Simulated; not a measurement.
# What HF and r²SCAN cost for C3H2LiN

C3H2LiN (SMILES [Li][CH]=CC#N) has 7 atoms, and is taken here as neutral and with spin multiplicity 1. A run at the r²SCAN-D4/def2-SVP level (75 basis functions) finished in 3.6 s, on 1 thread of an Arm Neoverse N1.

Neighbour distances: C–N 1.15 Å, C–C 1.35 to 1.41 Å, Li–C 1.90 Å, C–H 1.09 to 1.10 Å. Single points, run with an electronic-structure code. Hardware for each run: 1 thread of an Arm Neoverse N1.

| Method | Basis | Energy (hartree) | Wall time | Notes |
| --- | --- | --- | --- | --- |
| r²SCAN-D4 | def2-SVP (75 functions) | −177.48553 | 3.6 s | no search from other starts |
| HF | STO-3G (27 functions) | −174.34937 | 0.79 s |  |

No cost ratio is given, since the runs differ in settings.

The r²SCAN-D4/def2-SVP run was launched with `dft run input.yaml --threads 1 --pin off --max-ram 2610MiB --events-out events.jsonl --progress --plain --runs-dir runs`.

Times are wall-clock times, each measured once on a shared host, where other jobs can slow it. The times of the program are those of a development build of December 2026. Unless noted, its times include a search for a lower state from other starts. The results hold for the settings shown, and need not be converged.
